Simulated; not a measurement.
Si2H5OF: results and run times by method

Si2H5OF (SMILES F[SiH3].O=[SiH2]) has 9 atoms, and is taken here as neutral and with spin multiplicity 1. A run at the r²SCAN-D4/def2-SVP level (89 basis functions) finished in 1.2 s, on 1 thread of an Intel Xeon 6975P-C (Granite Rapids). Every run below took under ten seconds.

Neighbour distances: Si–F 1.62 Å, Si–O 1.51 Å, Si–H 1.45 to 1.46 Å. No bond of normal length joins SiH3F and SiH2O, which come within 3.03 Å. Single points, computed with an electronic-structure code. Hardware for each run: 1 thread of an Intel Xeon 6975P-C (Granite Rapids).

Method     Basis                    Energy (hartree)  HOMO–LUMO gap (eV)  Wall time  Notes
r²SCAN-D4  def2-SVP (89 functions)  −756.61621        4.51                1.2 s      no search from other starts
HF         STO-3G (33 functions)    −745.89880        –                   0.14 s

No ratio is drawn from the two times, since the runs differ in settings.

The r²SCAN-D4/def2-SVP run was launched with:
    dft run input.yaml --threads 1 --pin off --max-ram 2610MiB --events-out events.jsonl --progress --plain --runs-dir runs

Each time is the wall time of a single run on a host shared with other jobs, which makes it rough. The program was a development build of December 2026, and later builds may differ in speed. Unless noted, its times include a search for a lower state from other starts. Results belong to these settings; their convergence is not shown here.
